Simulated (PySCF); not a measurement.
# C2HAlF: results and run times by method

C2HAlF has 5 atoms, and is taken here with a charge of +1 and with spin multiplicity 1. A run at the B97-2/def2-TZVP level (136 basis functions) took 2.3 s in PySCF, on 1 thread of an Arm Neoverse V1.

Neighbour distances: Al–C 2.38 Å, C–F 1.24 Å, C–C 1.23 Å, C–H 1.09 Å. Single points, computed with PySCF 2.14.0 (with in-house routines). Settings: def2-TZVP (136 functions); density fitting. Each one ran with 1 thread of an Arm Neoverse V1.

| Method | Energy (hartree) | HOMO–LUMO gap (eV) | Wall time |
| --- | --- | --- | --- |
| B97-2 | −418.73366 | 5.30 | 2.3 s |
| ωB97X-D3(BJ) | −418.83022 | 9.68 | 3.0 s |

No cost ratio is given, because of a very short run.

Each time is the wall time of a single run on a host shared with other jobs, which makes it rough. Results belong to these settings; their convergence is not shown here.
